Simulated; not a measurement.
# Timings for Ge2ClF3: r²SCAN, CCSD(T) and more

Ge2ClF3 (SMILES [F][Ge-]1[F+][Ge-]([F])[Cl+]1) has 6 atoms, and is taken here as neutral and with spin multiplicity 1. A run at the CCSD(T)/def2-SVP level (124 basis functions) took 14 s, on 2 threads of an Intel Xeon 6975P-C (Granite Rapids).

Neighbour distances: Ge–Cl 2.50 Å, Ge–F 1.77 to 2.01 Å. Single points, run with an electronic-structure code. Each run used 2 threads of an Intel Xeon 6975P-C (Granite Rapids).

| Method | Basis | Energy (hartree) | Correlation energy (hartree) | Wall time | Notes |
| --- | --- | --- | --- | --- | --- |
| MP2 | def2-TZVPP (231 functions) | −4910.28103 | −1.40633 | 5.4 s | 26 frozen orbitals |
| CCSD(T) | def2-SVP (124 functions) | −4908.95151 | −1.14820 | 14 s | 26 frozen orbitals |

No cost ratio is given, since the runs differ in settings.

Another geometry was used too. Neighbour distances: Ge–Cl 2.40 to 2.42 Å, Ge–F 1.81 to 2.21 Å. Single point, computed with an electronic-structure code. Settings: def2-SVP (124 functions); no search from other starts. r²SCAN-D4 took 1.4 s on 2 threads of an Intel Xeon 6975P-C (Granite Rapids). Result: energy −4912.84067 hartree, HOMO–LUMO gap 4.47 eV.

The CCSD(T)/def2-SVP run was launched with `dft run input.yaml --threads 2 --pin off --max-ram 4350MiB --events-out events.jsonl --progress --plain --runs-dir runs`.

Times are wall-clock times, each measured once on a shared host, where other jobs can slow it. The program was a development build of December 2026, and later builds may differ in speed. Unless noted, its times include a search for a lower state from other starts. Results belong to these settings; their convergence is not shown here.
